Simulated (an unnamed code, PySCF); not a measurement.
# CH11PSi3 at 4 levels of theory: results, times and hardware

CH11PSi3 (SMILES [SiH3][SiH2]C[SiH2]P) has 16 atoms, and is taken here as neutral and with spin multiplicity 1. An NMR calculation at the B3LYP/pcSseg-1 level (168 basis functions) finished in 34 s in PySCF, on 1 thread of an Arm Neoverse V2.

Neighbour distances include: Si–P 2.24 Å, Si–Si 2.31 Å, Si–C 1.90 to 1.91 Å, P–H 1.38 Å. NMR calculations, run with PySCF 2.14.0 (with in-house routines). Settings: pcSseg-1 (168 functions); density fitting. Each one ran with 1 thread of an Arm Neoverse V2.

| Method | Mean C shielding (ppm) | Mean H shielding (ppm) | HOMO–LUMO gap (eV) | Wall time | Notes |
| --- | --- | --- | --- | --- | --- |
| PBE | 192.4 | 28.79 | 5.23 | 23 s | also field gradients |
| B3LYP | 192.2 | 29.15 | 6.76 | 34 s | also fields on a grid |
| PBE0 | 198.5 | 28.97 | 7.14 | 17 s | also field gradients |

No ratio to PBE is drawn for B3LYP or PBE0, since the runs differ in settings.

Neighbour distances include: Si–P 2.24 Å, Si–Si 2.31 Å, Si–C 1.90 to 1.91 Å, P–H 1.38 Å. Single point, computed with the unnamed code. Settings: def2-SVP (141 functions); no search from other starts; r²SCAN-D4 on 4 threads of an Arm Neoverse V1. Result: energy −1254.00779 hartree.

The r²SCAN-D4/def2-SVP run was launched with `dft run input.yaml --threads 4 --pin off --max-ram 7830MiB --events-out events.jsonl --progress --plain --runs-dir runs`.

Each time is the wall time of a single run on a shared host, where other jobs can slow it. The results hold for the settings shown, and need not be converged.
